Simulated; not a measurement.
# ZrHSCl3 at 2 levels of theory: results, times and hardware

ZrHSCl3 has 6 atoms, and is taken here with a charge of −1 and with spin multiplicity 2. A run at the BHLYP-D3(BJ)/def2-SVPD level (150 basis functions) needed 24 s, on 4 threads of an Intel Xeon Platinum 8488C (Sapphire Rapids).

Neighbour distances: Zr–Cl 2.32 Å, Zr–S 2.41 Å, S–H 1.35 Å. Single point, computed with an electronic-structure code. Settings: def2-SVPD (150 functions); restricted open-shell; core potential. BHLYP-D3(BJ) took 24 s on 4 threads of an Intel Xeon Platinum 8488C (Sapphire Rapids). Result: energy −1826.17390 hartree.

Another geometry was used too. Neighbour distances: Zr–Cl 2.28 to 2.35 Å, Zr–S 2.46 Å, S–H 1.35 Å. The geometry need not be a minimum. Single point, run with an electronic-structure code. Settings: def2-TZVPP (238 functions); unrestricted; core potential. revPBE took 19 s on 4 threads of an Intel Xeon Platinum 8488C (Sapphire Rapids). Result: energy −1826.54391 hartree.

The BHLYP-D3(BJ)/def2-SVPD run was launched with `dft run in.yaml --threads 4 --pin off --events-out ev --progress --plain --max-ram 10444MiB`.

Times are wall-clock times, each measured once on a host shared with other jobs, which makes it rough. The program was a development build of December 2026, and later builds may differ in speed. Unless noted, its times include a search for a lower state from other starts. Results belong to these settings; their convergence is not shown here.
